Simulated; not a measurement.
# The cost of calculations on BNH6Se

BNH6Se has 9 atoms, and is taken here as neutral and with spin multiplicity 1. A run at the CCSD(T)/def2-TZVPP level (194 basis functions) finished in 44 s, on 4 threads of an Arm Neoverse V2.

Neighbour distances include: B–Se 2.03 Å, B–N 1.63 Å, Se–H 1.47 Å, N–H 1.02 Å. The geometry need not be a minimum. Single points, run with an electronic-structure code. Each one ran with 4 threads of an Arm Neoverse V2.

| Method | Basis | Energy (hartree) | Correlation energy (hartree) | HOMO–LUMO gap (eV) | Wall time | Notes |
| --- | --- | --- | --- | --- | --- | --- |
| BLYP-D4 | def2-TZVPP (194 functions) | −2484.83485 | – | – | 1.1 s |  |
| PBE-D4 | def2-TZVPP (194 functions) | −2484.35869 | – | – | 1.1 s |  |
| B97M-V | def2-TZVPP (194 functions) | −2484.39563 | – | – | 5.5 s |  |
| r²SCAN-D4 | def2-TZVPP (194 functions) | −2484.77280 | – | – | 2.5 s |  |
| HF | STO-3G (34 functions) | −2455.18381 | – | – | 0.10 s |  |
| B3LYP-D4 | def2-TZVPP (194 functions) | −2484.89077 | – | – | 1.6 s |  |
| PBE0-D4 | def2-TZVPP (194 functions) | −2484.45190 | – | 5.88 | 1.6 s |  |
| ωB97M-V | def2-TZVPP (194 functions) | −2484.64692 | – | – | 4.6 s |  |
| PBE-QIDH | def2-TZVPP (194 functions) | −2484.12203 | – | – | 2.9 s | 11 frozen orbitals |
| MP2 | def2-QZVPP (383 functions) | −2483.54647 | −0.96034 | – | 11 s | 11 frozen orbitals |
| RPA@PBE | def2-TZVPP (194 functions) | −2483.53003 | −1.03284 | – | 2.5 s | 11 frozen orbitals |
| CCSD(T) | def2-TZVPP (194 functions) | −2483.22367 | −0.68903 | – | 44 s | 11 frozen orbitals |

On like hardware and at like settings, PBE-QIDH/def2-TZVPP took about 2.6 times as long as PBE-D4/def2-TZVPP, RPA@PBE/def2-TZVPP about 2.3 times and CCSD(T)/def2-TZVPP about 40 times. No ratio to PBE-D4/def2-TZVPP is drawn for MP2/def2-QZVPP, since the runs differ in settings.

The CCSD(T)/def2-TZVPP run was launched with `dft run in.yaml --threads 4 --pin off --events-out ev --progress --plain --max-ram 9574MiB`.

Times are wall-clock times, each measured once on a host shared with other jobs, which makes it rough. The program was a development build of December 2026, and later builds may differ in speed. Unless noted, its times include a search for a lower state from other starts. The results hold for the settings shown, and need not be converged.
